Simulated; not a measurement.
# Timings for C3H4N2O: PBE, CCSD(T) and more

C3H4N2O (SMILES Nc1ncco1) has 10 atoms, and is taken here as neutral and with spin multiplicity 1. A run at the CCSD(T)/def2-TZVPP level (242 basis functions) finished in 3.1 min, on 4 threads of an Arm Neoverse V1. Every run below took under five minutes.

Neighbour distances include: C–O 1.34 to 1.38 Å, C–N 1.29 to 1.39 Å, C–C 1.34 Å, N–H 1.01 Å. Single points, computed with an electronic-structure code. Hardware for each run: 4 threads of an Arm Neoverse V1.

| Method | Basis | Energy (hartree) | Correlation energy (hartree) | HOMO–LUMO gap (eV) | Dipole (D) | Wall time | Notes |
| --- | --- | --- | --- | --- | --- | --- | --- |
| PBE-D4 | def2-TZVPP (242 functions) | −301.22417 | – | 4.71 | 1.96 | 2.6 s | also forces |
| r²SCAN-D4 | def2-TZVPP (242 functions) | −301.40315 | – | 5.11 | 1.97 | 4.9 s | also forces |
| B3LYP-D4 | def2-TZVPP (242 functions) | −301.57463 | – | 6.33 | 1.89 | 4.5 s | also forces |
| PBE0-D4 | def2-TZVPP (242 functions) | −301.22940 | – | 6.80 | – | 2.9 s |  |
| ωB97X-V | def2-TZVPP (242 functions) | −301.46878 | – | 11.23 | – | 7.5 s |  |
| B2PLYP | def2-TZVPP (242 functions) | −301.32999 | – | – | – | 5.5 s | 6 frozen orbitals |
| MP2 | def2-QZVPP (462 functions) | −300.99157 | −1.17887 | – | – | 25 s | 6 frozen orbitals |
| CCSD(T) | def2-TZVPP (242 functions) | −300.96702 | −1.16766 | – | – | 3.1 min | 6 frozen orbitals |

With matching settings and hardware, r²SCAN-D4/def2-TZVPP took about 1.9 times as long as PBE-D4/def2-TZVPP, and B3LYP-D4/def2-TZVPP about 1.7 times. No ratio to PBE-D4/def2-TZVPP is drawn for the other higher levels, since the runs differ in settings.

The CCSD(T)/def2-TZVPP run was launched with `dft run in.yaml --threads 4 --pin off --events-out ev --progress --plain --max-ram 10444MiB`.

Each time is the wall time of a single run on a shared host, where other jobs can slow it. The program was a development build of December 2026, and later builds may differ in speed. Unless noted, its times include a search for a lower state from other starts. The results hold for the settings shown, and need not be converged.
